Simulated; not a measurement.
# What LDA and CCSD(T) cost for C2H6AlFS

C2H6AlFS (SMILES C[S][Al]([CH3])[F]) has 11 atoms, and is taken here as neutral and with spin multiplicity 1. A run at the CCSD(T)/def2-TZVPP level (261 basis functions) needed 51 s, on 4 threads of an AMD EPYC 9R45 (Zen 5). Every run below took under a minute.

Neighbour distances include: Al–S 2.17 Å, C–S 1.82 Å, Al–F 1.65 Å, Al–C 1.94 Å. Single points, run with an electronic-structure code. Each one ran with 4 threads of an AMD EPYC 9R45 (Zen 5).

| Method | Basis | Energy (hartree) | Correlation energy (hartree) | HOMO–LUMO gap (eV) | Dipole (D) | Wall time | Notes |
| --- | --- | --- | --- | --- | --- | --- | --- |
| LDA | def2-TZVPP (261 functions) | −816.69163 | – | 4.85 | – | 0.65 s |  |
| revPBE-D4 | def2-TZVPP (261 functions) | −820.35053 | – | 5.04 | – | 0.90 s |  |
| B97M-V | def2-TZVPP (261 functions) | −820.32343 | – | 5.49 | – | 3.2 s |  |
| r²SCAN-D4 | def2-TZVPP (261 functions) | −820.37439 | – | 5.58 | 3.19 | 1.9 s | also forces |
| HSE06-D4 | def2-TZVPP (261 functions) | −820.05084 | – | 6.16 | – | 1.6 s |  |
| PBE0-D4 | def2-TZVPP (261 functions) | −820.07386 | – | 6.93 | – | 1.4 s |  |
| r²SCAN0-D4 | def2-TZVPP (261 functions) | −820.34627 | – | 7.30 | – | 2.0 s |  |
| PBE-QIDH | def2-TZVPP (261 functions) | −819.87391 | – | – | – | 2.4 s | 13 frozen orbitals |
| MP2 | def2-QZVPP (491 functions) | −819.29937 | −0.92645 | – | – | 9.0 s | 13 frozen orbitals |
| RPA@PBE | def2-TZVPP (261 functions) | −819.69687 | −1.40862 | – | – | 2.7 s | 13 frozen orbitals |
| CCSD(T) | def2-TZVPP (261 functions) | −819.28207 | −0.93635 | – | – | 51 s | 13 frozen orbitals |

With matching settings and hardware, PBE-QIDH/def2-TZVPP took about 0.74 times as long as B97M-V/def2-TZVPP, RPA@PBE/def2-TZVPP about 0.83 times and CCSD(T)/def2-TZVPP about 16 times. A ratio under one can come from fewer iterations or a quieter host. No ratio to B97M-V/def2-TZVPP is drawn for MP2/def2-QZVPP, since the runs differ in settings.

The CCSD(T)/def2-TZVPP run was launched with `dft run in.yaml --threads 4 --pin off --events-out ev --progress --plain --max-ram 10444MiB`.

Times are wall-clock times, each measured once on a shared host, where other jobs can slow it. The program was a development build of December 2026, and later builds may differ in speed. Unless noted, its times include a search for a lower state from other starts. The results hold for the settings shown, and need not be converged.
